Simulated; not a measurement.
# What PBE and CCSD(T) cost for CH4Al2O

CH4Al2O has 8 atoms, and is taken here as neutral and with spin multiplicity 1. A run at the CCSD(T)/def2-TZVPP level (202 basis functions) needed 49 s, on 2 threads of an Arm Neoverse V2.

Neighbour distances include: Al–O 1.70 Å, Al–C 1.92 to 1.98 Å, Al–H 1.59 Å, O–H 0.96 Å. Single points, run with an electronic-structure code. Settings: def2-TZVPP (202 functions). Hardware for each run: 2 threads of an Arm Neoverse V2.
- PBE-D4: 2.4 s; energy −600.28793 hartree
- r²SCAN-D4: 5.5 s; energy −600.57473 hartree
- B3LYP-D4: 2.8 s; energy −600.75586 hartree
- PBE0-D4: 3.0 s; energy −600.33733 hartree, HOMO–LUMO gap 4.24 eV
- ωB97M-V: 11 s; energy −600.62039 hartree
- CCSD(T) (12 frozen orbitals): 49 s; energy −599.60627 hartree, correlation energy −0.60798 hartree

With matching settings and hardware, r²SCAN-D4 took about 2.3 times as long as PBE-D4, ωB97M-V about 4.7 times and CCSD(T) about 21 times.

The CCSD(T) run was launched with `dft run in.yaml --threads 2 --pin off --events-out ev --progress --plain --max-ram 4352MiB`.

Each time is the wall time of a single run on a shared host, where other jobs can slow it. The program was a development build of December 2026, and later builds may differ in speed. Unless noted, its times include a search for a lower state from other starts. Results belong to these settings; their convergence is not shown here.
